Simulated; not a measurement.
# Timings for C2H3NTe: LDA, CCSD(T) and more

C2H3NTe (SMILES NC1=C[Te]1) has 7 atoms, and is taken here as neutral and with spin multiplicity 1. A run at the CCSD(T)/def2-TZVPP level (185 basis functions) took 28 s, on 2 threads of an Intel Xeon 6975P-C (Granite Rapids). Every run below took under a minute.

Neighbour distances include: C–Te 2.15 to 2.18 Å, C–N 1.35 Å, C–C 1.28 Å, N–H 1.01 Å. Single points, run with an electronic-structure code. Settings: core potential. Hardware for each run: 2 threads of an Intel Xeon 6975P-C (Granite Rapids).

| Method | Basis | Energy (hartree) | Correlation energy (hartree) | HOMO–LUMO gap (eV) | Dipole (D) | Wall time | Notes |
| --- | --- | --- | --- | --- | --- | --- | --- |
| LDA | def2-TZVPP (185 functions) | −399.22089 | – | 2.12 | – | 0.70 s |  |
| BLYP-D4 | def2-TZVPP (185 functions) | −400.68207 | – | 2.07 | – | 1.1 s |  |
| B97M-V | def2-TZVPP (185 functions) | −400.74389 | – | 2.47 | – | 4.3 s |  |
| r²SCAN-D4 | def2-TZVPP (185 functions) | −400.79212 | – | 2.43 | 3.31 | 2.5 s | also forces |
| HSE06-D4 | def2-TZVPP (185 functions) | −400.61298 | – | 3.17 | – | 1.6 s |  |
| LC-ωPBE | def2-TZVPP (185 functions) | −400.69703 | – | 8.53 | – | 1.6 s |  |
| PBE0-D4 | def2-TZVPP (185 functions) | −400.62195 | – | 3.93 | – | 1.5 s |  |
| B2PLYP | def2-TZVPP (185 functions) | −400.47610 | – | – | – | 3.4 s | 7 frozen orbitals |
| MP2 | def2-QZVPP (343 functions) | −400.08419 | −1.18605 | – | – | 11 s | 7 frozen orbitals |
| RPA@PBE | def2-TZVPP (185 functions) | −400.25409 | −1.40480 | – | – | 4.3 s | 7 frozen orbitals |
| CCSD(T) | def2-TZVPP (185 functions) | −399.90287 | −1.01280 | – | – | 28 s | 7 frozen orbitals |

At the same numerical settings on the same kind of machine, B2PLYP/def2-TZVPP took about 3.0 times as long as BLYP-D4/def2-TZVPP, RPA@PBE/def2-TZVPP about 3.7 times and CCSD(T)/def2-TZVPP about 24 times. No ratio to BLYP-D4/def2-TZVPP is drawn for r²SCAN-D4/def2-TZVPP or MP2/def2-QZVPP, since the runs differ in settings.

The CCSD(T)/def2-TZVPP run was launched with `dft run in.yaml --threads 2 --pin off --events-out ev --progress --plain --max-ram 4352MiB`.

Each time is the wall time of a single run on a shared host, where other jobs can slow it. The program was a development build of December 2026, and later builds may differ in speed. Unless noted, its times include a search for a lower state from other starts. The results hold for the settings shown, and need not be converged.
